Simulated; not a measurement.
How long does RPA@PBE take for TiH6O3F3?

TiH6O3F3 has 13 atoms, and is taken here as neutral and with spin multiplicity 2. A run at the RPA@PBE/def2-TZVP level (267 basis functions) took 17 s, on 4 threads of an Arm Neoverse V2, building on an earlier run. Every run below took under a minute.

Neighbour distances: Ti–F 1.79 to 1.95 Å, Ti–O 2.20 to 2.33 Å, Ti–H 2.35 to 2.38 Å, O–H 0.98 to 1.00 Å. Single points, computed with an electronic-structure code. Settings: def2-TZVP (267 functions); unrestricted; no search from other starts; started from an earlier run. Each run used 4 threads of an Arm Neoverse V2.

Method      Energy (hartree)  Correlation energy (hartree)  Dipole (D)  Wall time  Notes
PBE-D4      −1378.05607       –                             0.97        7.5 s      also forces
r²SCAN-D4   −1378.53976       –                             –           15 s
LC-ωPBE     −1378.33536       –                             –           18 s
PBE0-D4     −1378.06701       –                             –           26 s
r²SCANh-D4  −1378.49561       –                             –           22 s
MP2         −1377.19068       −1.84733                      –           15 s       11 frozen orbitals
RPA@PBE     −1378.01914       −2.82835                      –           17 s       11 frozen orbitals

No ratio to PBE-D4 is drawn for the higher levels, since the runs differ in settings.

The RPA@PBE run was launched with:
    dft run in.yaml --threads 4 --pin off --events-out ev --progress --plain --max-ram 4787MiB

Times are wall-clock times, each measured once on a shared host, where other jobs can slow it. The program was a development build of December 2026, and later builds may differ in speed. Results belong to these settings; their convergence is not shown here.
